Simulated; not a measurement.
# The cost of calculations on C6H6BOP

C6H6BOP (SMILES Bc1ccc(C=O)cp1) has 15 atoms, and is taken here as neutral and with spin multiplicity 1. A run at the r²SCAN-D4/def2-SVP level (160 basis functions) needed 4.2 s, on 2 threads of an Arm Neoverse V2.

Neighbour distances include: C–P 1.73 to 1.76 Å, C–O 1.20 Å, C–C 1.38 to 1.47 Å, B–C 1.55 Å. Single points, computed with an electronic-structure code. Each one ran with 2 threads of an Arm Neoverse V2.

| Method | Basis | Energy (hartree) | HOMO–LUMO gap (eV) | Wall time | Notes |
| --- | --- | --- | --- | --- | --- |
| r²SCAN-D4 | def2-SVP (160 functions) | −673.06861 | 2.70 | 4.2 s | no search from other starts |
| HF | STO-3G (55 functions) | −662.98620 | – | 0.36 s |  |

No cost ratio is given, since the runs differ in settings.

The r²SCAN-D4/def2-SVP run was launched with `dft run input.yaml --threads 2 --pin off --max-ram 5220MiB --events-out events.jsonl --progress --plain --runs-dir runs`.

Times are wall-clock times, each measured once on a shared host, where other jobs can slow it. The times of the program are those of a development build of December 2026. Unless noted, its times include a search for a lower state from other starts. The results hold for the settings shown, and need not be converged.
